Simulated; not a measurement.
# How long does PBE0 take for C3H10BPSi?

C3H10BPSi (SMILES C=C(C)BP[SiH3]) has 16 atoms, and is taken here as neutral and with spin multiplicity 3, which need not be its ground state. A run at the PBE0/def2-SVPD level (208 basis functions) finished in 11 s, on 4 threads of an Arm Neoverse V2. Every run below took under a minute.

Neighbour distances include: Si–P 2.26 Å, B–P 1.89 Å, C–C 1.36 to 1.51 Å, B–C 1.55 Å. Single point, run with an electronic-structure code. Settings: def2-SVPD (208 functions); unrestricted. PBE0 took 11 s on 4 threads of an Arm Neoverse V2. Result: energy −775.16293 hartree.

Another geometry was used too. Neighbour distances include: Si–P 2.23 Å, B–P 1.85 Å, C–C 1.34 to 1.50 Å, B–C 1.55 Å. Single point, computed with an electronic-structure code. Settings: def2-SVP (142 functions); unrestricted; no search from other starts. r²SCAN-D4 took 3.6 s on 4 threads of an Arm Neoverse V2. Result: energy −775.44282 hartree.

The PBE0/def2-SVPD run was launched with `dft run input.yaml --threads 4 --pin off --max-ram 7830MiB --events-out events.jsonl --progress --plain --runs-dir runs`.

Each time is the wall time of a single run on a host shared with other jobs, which makes it rough. The times of the program are those of a development build of December 2026. Unless noted, its times include a search for a lower state from other starts. The results hold for the settings shown, and need not be converged.
